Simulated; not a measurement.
The cost of calculations on FeGe

FeGe has 2 atoms, and is taken here as neutral and with spin multiplicity 3, which need not be its ground state. A run at the CCSD(T)/def2-TZVPP level (112 basis functions) took 34 s, on one NVIDIA H100 GPU and 2 threads of an AMD EPYC 7R13 (Zen 3). Every run below took under five minutes.

Neighbour distances: Fe–Ge 2.10 Å. Single points, computed with an electronic-structure code. Settings: unrestricted.

Method   Basis                       Energy (hartree)  Correlation energy (hartree)  Wall time  Hardware                                            Notes
BLYP     def2-QZVPP (189 functions)  −3340.88324       –                             36 s       1 × NVIDIA H100 + 2 threads, AMD EPYC 7R13 (Zen 3)
PBE      def2-QZVPP (189 functions)  −3340.20045       –                             66 s       1 × NVIDIA H100 + 2 threads, AMD EPYC 7R13 (Zen 3)
B97M-V   def2-QZVPP (189 functions)  −3340.04447       –                             33 s       1 × NVIDIA H100 + 2 threads, AMD EPYC 7R13 (Zen 3)
r²SCAN   def2-QZVPP (189 functions)  −3340.70230       –                             20 s       1 × NVIDIA H100 + 2 threads, AMD EPYC 7R13 (Zen 3)
HF       def2-QZVPP (189 functions)  −3337.81188       –                             4.6 min    1 thread, AMD EPYC 7R13 (Zen 3)
B3LYP    def2-QZVPP (189 functions)  −3340.80712       –                             35 s       1 × NVIDIA H100 + 2 threads, AMD EPYC 7R13 (Zen 3)
PBE0     def2-QZVPP (189 functions)  −3340.23368       –                             34 s       1 × NVIDIA H100 + 2 threads, AMD EPYC 7R13 (Zen 3)
ωB97M-V  def2-QZVPP (189 functions)  −3340.51937       –                             55 s       1 × NVIDIA H100 + 2 threads, AMD EPYC 7R13 (Zen 3)
B2PLYP   def2-QZVPP (189 functions)  −3340.02039       –                             30 s       1 × NVIDIA H100 + 2 threads, AMD EPYC 7R13 (Zen 3)  23 frozen orbitals
RPA@PBE  def2-SVP (63 functions)     −3337.63375       −0.50466                      32 s       1 thread, AMD EPYC 7R13 (Zen 3)                     23 frozen orbitals

No ratio to PBE/def2-QZVPP is drawn for the higher levels, because of different hardware or settings or searches for a lower state. ⟨S²⟩ of the unrestricted determinant reaches 4.49, against 2.00 for a pure spin state.

Another geometry was used too. Neighbour distances: Fe–Ge 2.31 Å. Single point, run with an electronic-structure code. Settings: def2-TZVPP (112 functions); unrestricted. CCSD(T) (23 frozen orbitals) took 34 s on one NVIDIA H100 GPU and 2 threads of an AMD EPYC 7R13 (Zen 3). Result: energy −3338.06517 hartree, correlation energy −0.29423 hartree.

Some correlated runs don't start from the lowest Hartree–Fock determinant. ⟨S²⟩ of the unrestricted determinant reaches 4.57, against 2.00 for a pure spin state. The T1 diagnostic reaches 0.088, so coupled cluster is less dependable here than usual.

The CCSD(T)/def2-TZVPP run was launched with:
    dft run in.yaml --threads 2 --pin off --events-out ev --progress --plain --max-ram 15360MiB --backend cuda --devices 0, --max-vram 18GiB

Each time is the wall time of a single run on a shared host, where other jobs can slow it. Other jobs may have used the GPU too. The program was a development build of December 2026, and later builds may differ in speed. Unless noted, its times include a search for a lower state from other starts. The results hold for the settings shown, and need not be converged.
